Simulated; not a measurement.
The cost of calculations on AlBNO

AlBNO (SMILES N#[B-][O][Al]) has 4 atoms, and is taken here with a charge of −1 and with spin multiplicity 1. A run at the CCSD(T)/def2-TZVPPD level (162 basis functions) needed 6.0 s, on 2 threads of an Intel Xeon 6975P-C (Granite Rapids).

Neighbour distances: Al–O 1.69 Å, B–O 1.37 Å, B–N 1.27 Å. Single points, computed with an electronic-structure code. Each one ran with 2 threads of an Intel Xeon 6975P-C (Granite Rapids).

Method   Basis                        Energy (hartree)  Correlation energy (hartree)  HOMO–LUMO gap (eV)  Wall time  Notes
PBE0     def2-TZVPD (157 functions)   −397.10808        –                             2.56                1.4 s      also forces
CCSD(T)  def2-TZVPPD (162 functions)  −396.67289        −0.63485                      –                   6.0 s      8 frozen orbitals

No ratio is drawn from the two times, since the runs differ in settings.

Another geometry was used too. Neighbour distances: Al–O 1.63 Å, B–O 1.41 Å, B–N 1.25 Å. Single point, computed with an electronic-structure code. Settings: def2-SVPD (87 functions); no search from other starts. r²SCAN-D4 took 0.60 s on 2 threads of an Intel Xeon 6975P-C (Granite Rapids). Result: energy −397.03460 hartree, HOMO–LUMO gap 1.74 eV.

The highest filled level lies above zero in at least one run, where the extra charge is then held only by the finite basis.

The CCSD(T)/def2-TZVPPD run was launched with:
    dft run input.yaml --threads 2 --pin off --max-ram 4350MiB --events-out events.jsonl --progress --plain --runs-dir runs

Each time is the wall time of a single run on a shared host, where other jobs can slow it. The program was a development build of December 2026, and later builds may differ in speed. Unless noted, its times include a search for a lower state from other starts. The results hold for the settings shown, and need not be converged.
